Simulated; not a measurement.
# Timings for CH3BN: PBE, CCSD(T) and more

CH3BN has 6 atoms, and is taken here with a charge of −1 and with spin multiplicity 1. A run at the CCSD(T)/def2-TZVPPD level (162 basis functions) needed 17 s, on 2 threads of an Arm Neoverse V1. Every run below took under a minute.

Neighbour distances include: C–N 1.26 Å, B–N 1.60 Å, B–C 1.55 Å, C–H 1.10 Å. Single points, computed with an electronic-structure code. Settings: def2-TZVPPD (162 functions). Hardware for each run: 2 threads of an Arm Neoverse V1.
- PBE-D4: 1.1 s; energy −119.37368 hartree
- r²SCAN-D4: 2.5 s; energy −119.45405 hartree
- B3LYP-D4: 1.8 s; energy −119.54392 hartree
- PBE0-D4: 1.4 s; energy −119.37971 hartree, HOMO–LUMO gap 4.37 eV
- ωB97M-V: 5.5 s; energy −119.47746 hartree
- CCSD(T) (3 frozen orbitals): 17 s; energy −119.26561 hartree, correlation energy −0.53558 hartree

With matching settings and hardware, r²SCAN-D4 took about 2.2 times as long as PBE-D4, ωB97M-V about 4.8 times and CCSD(T) about 14 times.

The CCSD(T) run was launched with `dft run in.yaml --threads 2 --pin off --events-out ev --progress --plain --max-ram 4352MiB`.

Times are wall-clock times, each measured once on a shared host, where other jobs can slow it. The program was a development build of December 2026, and later builds may differ in speed. Unless noted, its times include a search for a lower state from other starts. The results hold for the settings shown, and need not be converged.
